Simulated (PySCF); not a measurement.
# How long does B3LYP take for LuH16O8?

LuH16O8 has 25 atoms, and is taken here with a charge of +3 and with spin multiplicity 1. A run at the B3LYP level (225 basis functions) took 2.5 min in PySCF, on 4 threads of an Intel Xeon Platinum 8259CL (Cascade Lake), building on an earlier run. Every run below took under five minutes.

Neighbour distances: Lu–O 2.39 Å, O–H 0.97 Å. Single points with forces, computed with PySCF 2.14.0. Settings: Lu lcecp-1-SVP with ECP60, O def2-SVP, H def2-SVP (225 functions); density fitting; 14 f electrons in the core, outside the multiplicity; started from an earlier run. Each one ran with 4 threads of an Intel Xeon Platinum 8259CL (Cascade Lake).

| Method | Energy (hartree) | HOMO–LUMO gap (eV) | Wall time |
| --- | --- | --- | --- |
| revPBE | −650.04466 | 5.88 | 53 s |
| TPSS | −650.25857 | 6.20 | 96 s |
| r²SCAN | −649.95445 | 6.56 | 1.7 min |
| B3LYP | −650.25973 | 8.04 | 2.5 min |

No ratio to revPBE is drawn for TPSS, r²SCAN or B3LYP, because of a start from an earlier run.

The B3LYP run was launched with `OMP_NUM_THREADS=4 python run.py`.

Times are wall-clock times, each measured once on a host shared with other jobs, which makes it rough. The results hold for the settings shown, and need not be converged.
